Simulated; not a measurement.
What PBE and r²SCAN cost for Co2NiAl3

The system is a crystal of composition Co2NiAl3. A run at the r²SCAN level (6 atoms, 14×14×6 k mesh) finished in 9.5 min, on 1 thread of an AMD EPYC (Zen 3).

Cell: 6 atoms, space group P4/mmm, edges of 2.875, 2.875 and 8.568 Å, angles of 90°, 11.80 Å³ per atom. Single points with forces, stress, bands on a path, DOS, Bader charges, populations and fields on a grid, computed with an electronic-structure code. Settings: a 14×14×6 k mesh; spin-polarised. Hardware for each run: 1 thread of an AMD EPYC (Zen 3).

Method  Basis        Gap (eV)  Pressure (GPa)  Largest force (eV/Å)  Net moment (μB)  Wall time  Notes
PBE     PAW, 420 eV  none      0.0             0.004                 0.65             5.0 min    started from an earlier run
r²SCAN  PAW, 500 eV  none      −4.3            0.162                 1.03             9.5 min

No ratio is drawn from the two times, since the runs differ in settings.

The r²SCAN run was launched with:
    dft run input.yaml --threads 1 --pin off --max-ram 2560MiB --backend cpu --events-out ev --progress --plain --runs-dir out

Each time is the wall time of a single run on a shared host, where other jobs can slow it. The times of the program are those of a development build of December 2026. With spin, its times can include a search for a lower state. Some runs may not have reached the lowest state. The results hold for the settings shown, and need not be converged.
